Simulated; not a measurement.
# TaO2: results and run times by method

TaO2 has 3 atoms, and is taken here with a charge of +1 and with spin multiplicity 3, which need not be its ground state. A run at the PBE0-D4/def2-TZVP level (102 basis functions) finished in 1.1 s, on 4 threads of an Arm Neoverse V1. Every run below took under ten seconds.

Neighbour distances: Ta–O 1.72 Å. Single points, run with an electronic-structure code. Settings: def2-TZVP (102 functions); unrestricted; no search from other starts; core potential. Hardware for each run: 4 threads of an Arm Neoverse V1.

| Method | Energy (hartree) | Wall time | Notes |
| --- | --- | --- | --- |
| PBE-D4 | −207.09399 | 1.0 s | started from an earlier run |
| r²SCAN-D4 | −207.16202 | 2.3 s | started from an earlier run |
| PBE0-D4 | −207.01994 | 1.1 s |  |

No ratio to PBE-D4 is drawn for r²SCAN-D4 or PBE0-D4, because of different settings or a start from an earlier run.

The PBE0-D4 run was launched with `dft run in.yaml --threads 4 --pin off --events-out ev --progress --plain --max-ram 3916MiB`.

Each time is the wall time of a single run on a shared host, where other jobs can slow it. The program was a development build of December 2026, and later builds may differ in speed. The results hold for the settings shown, and need not be converged.
